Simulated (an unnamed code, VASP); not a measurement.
# Nb2SnC: results and run times by method

The system is a crystal of composition Nb2SnC. A run at the HSE06 level (8 atoms, 6×6×2 k mesh) took 2.9 min in the unnamed code, on one NVIDIA H100 GPU and 2 threads of an AMD EPYC 7R13 (Zen 3).

Cell: 8 atoms, space group P6_3/mmc, edges of 3.283, 3.283 and 13.769 Å, angles of 90°, 90° and 120°, 16.07 Å³ per atom. Single points with forces and stress, run with the unnamed code. Settings: a 6×6×2 k mesh; no spin polarisation.

| Method | Basis | Gap (eV) | Pressure (GPa) | Largest force (eV/Å) | Wall time | Hardware | Notes |
| --- | --- | --- | --- | --- | --- | --- | --- |
| PBE | PAW, 420 eV | none | −0.9 | 0.236 | 1.1 s | 2 threads, AMD EPYC 9R45 (Zen 5) |  |
| r²SCAN | PAW, 500 eV | none | −2.4 | 0.216 | 2.6 s | 4 threads, Intel Xeon Platinum 8488C (Sapphire Rapids) |  |
| HSE06 | PAW, 420 eV | none | −5.8 | 0.521 | 2.9 min | 1 × NVIDIA H100 + 2 threads, AMD EPYC 7R13 (Zen 3) | also bands on a path and fields on a grid |
| PBE0 | PAW, 420 eV | none | −6.0 | 0.485 | 61 s | 1 × NVIDIA H100 + 2 threads, AMD EPYC 7R13 (Zen 3) |  |

No ratio to PBE is drawn for r²SCAN, HSE06 or PBE0, since the runs differ in hardware and settings.

The starting cell is the same as above. Relaxations of cell and atoms, computed with VASP 6.6.1. Settings: plane waves to 600 eV with PAW (C, Nb_sv, Sn_d); a 15×15×3 k mesh; no spin polarisation.

| Method | Relaxed volume (Å³/atom) | Gap (eV) | Hardware |
| --- | --- | --- | --- |
| LDA | 15.26 | none | 2 MPI ranks, Intel Xeon Platinum 8559C (Emerald Rapids) |
| r²SCAN | 15.91 | none | 2 MPI ranks, Intel Xeon 6975P-C (Granite Rapids) |

The cell relaxes to 15.91 Å³ per atom with r²SCAN, against 15.26 with LDA.

The r²SCAN (VASP) run was launched with `mpirun -np 2 vasp_std > vasp.out`.

Each time is the wall time of a single run on a host shared with other jobs, which makes it rough. Other jobs may have used the GPU too. The times of the unnamed code are those of a development build of December 2026. Results belong to these settings; their convergence is not shown here.
